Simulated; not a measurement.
# How long does CCSD take for C2H6AlFN2?

C2H6AlFN2 has 12 atoms, and is taken here with a charge of +1 and with spin multiplicity 2. A run at the CCSD/6-31++G** level (148 basis functions) needed 4.7 min, on 4 threads of an Arm Neoverse V2. Every run below took under five minutes.

Neighbour distances include: Al–N 1.76 Å, Al–C 1.94 to 1.99 Å, C–F 1.37 Å, C–N 1.25 Å. Single point, computed with an electronic-structure code. Settings: 6-31++G** (148 functions); unrestricted. CCSD (no frozen orbitals) took 4.7 min on 4 threads of an Arm Neoverse V2. Result: energy −530.10421 hartree, correlation energy −0.88679 hartree.

Another geometry was used too. Neighbour distances include: Al–N 1.77 Å, Al–C 1.91 to 1.99 Å, C–F 1.41 Å, C–N 1.21 Å. The geometry need not be a minimum. Single point, computed with an electronic-structure code. Settings: pcseg-2 (268 functions); unrestricted. B2GP-PLYP (10 frozen orbitals) took 14 s on 4 threads of an Arm Neoverse V2. Result: energy −530.97384 hartree.

The CCSD/6-31++G** run was launched with `dft run in.yaml --threads 4 --pin off --events-out ev --progress --plain --max-ram 10444MiB`.

Times are wall-clock times, each measured once on a shared host, where other jobs can slow it. The program was a development build of December 2026, and later builds may differ in speed. Unless noted, its times include a search for a lower state from other starts. Results belong to these settings; their convergence is not shown here.
